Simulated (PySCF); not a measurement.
What BP86 and TPSSh cost for C2H3NTb

C2H3NTb has 7 atoms, and is taken here with a charge of +3 and with spin multiplicity 1. A run at the TPSSh level (90 basis functions) took 5.2 s in PySCF, on 2 threads of an AMD EPYC 7R43 (Zen 3), building on an earlier run. Every run below took under ten seconds.

Neighbour distances include: Tb–N 2.14 Å, Tb–C 3.33 Å, C–N 1.19 Å, C–C 1.40 Å. Single points with forces, run with PySCF 2.14.0. Settings: Tb lcecp-1-SVP with ECP54, N def2-SVP, C def2-SVP, H def2-SVP (90 functions); density fitting; 8 f electrons in the core, outside the multiplicity; started from an earlier run. Hardware for each run: 2 threads of an AMD EPYC 7R43 (Zen 3).

Method  Energy (hartree)  HOMO–LUMO gap (eV)  Wall time
BP86    −167.94721        3.69                4.3 s
TPSSh   −167.91256        4.61                5.2 s

No ratio is drawn from the two times, because of a start from an earlier run.

The TPSSh run was launched with:
    OMP_NUM_THREADS=2 python run.py

Times are wall-clock times, each measured once on a shared host, where other jobs can slow it. Results belong to these settings; their convergence is not shown here.
